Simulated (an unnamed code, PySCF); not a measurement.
The cost of calculations on C4H7Cl3

C4H7Cl3 (SMILES CC(C)C(Cl)(Cl)Cl) has 14 atoms, and is taken here as neutral and with spin multiplicity 1. A run at the CCSD(T)/def2-SVP level (145 basis functions) finished in 28 s in the unnamed code, on 4 threads of an Arm Neoverse V1.

Neighbour distances: C–Cl 1.80 to 1.81 Å, C–C 1.53 to 1.55 Å, C–H 1.10 Å. Single points, computed with the unnamed code. Each one ran with 4 threads of an Arm Neoverse V1.

Method   Basis                       Energy (hartree)  Correlation energy (hartree)  Wall time  Notes
MP2      def2-TZVPP (348 functions)  −1535.39774       −1.27615                      11 s       19 frozen orbitals
CCSD(T)  def2-SVP (145 functions)    −1534.56987       −1.09316                      28 s       19 frozen orbitals

No ratio is drawn from the two times, since the runs differ in settings.

Another geometry was used too. Neighbour distances: C–Cl 1.77 to 1.78 Å, C–C 1.53 Å, C–H 1.09 to 1.10 Å. NMR calculation, run with PySCF 2.14.0 (with in-house routines). Settings: pcSseg-1 (175 functions); density fitting; PBE0. Result: mean C shielding 130.6 ppm, mean H shielding 30.21 ppm, HOMO–LUMO gap 8.06 eV.

Neighbour distances: C–Cl 1.77 to 1.78 Å, C–C 1.53 Å, C–H 1.09 to 1.10 Å. Single point, computed with the unnamed code. Settings: def2-SVP (145 functions); no search from other starts. r²SCAN-D4 took 2.1 s on 4 threads of an Arm Neoverse V1. Result: energy −1536.51170 hartree.

The CCSD(T)/def2-SVP run was launched with:
    dft run input.yaml --threads 4 --pin off --max-ram 7830MiB --events-out events.jsonl --progress --plain --runs-dir runs

Times are wall-clock times, each measured once on a shared host, where other jobs can slow it. The times of the unnamed code are those of a development build of December 2026. Unless noted, its times include a search for a lower state from other starts. The results hold for the settings shown, and need not be converged.
